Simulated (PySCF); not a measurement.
How long does PBE0 take for C6H6N2S?

C6H6N2S (SMILES CC(=S)c1ncccn1) has 15 atoms, and is taken here as neutral and with spin multiplicity 1. An NMR calculation at the PBE0/pcSseg-1 level (190 basis functions) needed 39 s in PySCF, on 1 thread of an Intel Xeon Platinum 8488C (Sapphire Rapids). Every run below took under a minute.

Neighbour distances: C–S 1.63 Å, C–N 1.32 to 1.33 Å, C–C 1.39 to 1.49 Å, C–H 1.08 to 1.09 Å. NMR calculations with field gradients and a triplet excitation, computed with PySCF 2.14.0 (with in-house routines). Settings: pcSseg-1 (190 functions); density fitting. Each one ran with 1 thread of an Intel Xeon Platinum 8488C (Sapphire Rapids).

Method  Mean C shielding (ppm)  Mean H shielding (ppm)  HOMO–LUMO gap (eV)  Wall time  Notes
LDA     27.5                    24.94                   1.12                31 s
PBE0    34.1                    25.50                   3.28                39 s       also fields on a grid

No cost ratio is given, since the runs differ in settings.

Times are wall-clock times, each measured once on a shared host, where other jobs can slow it. Results belong to these settings; their convergence is not shown here.
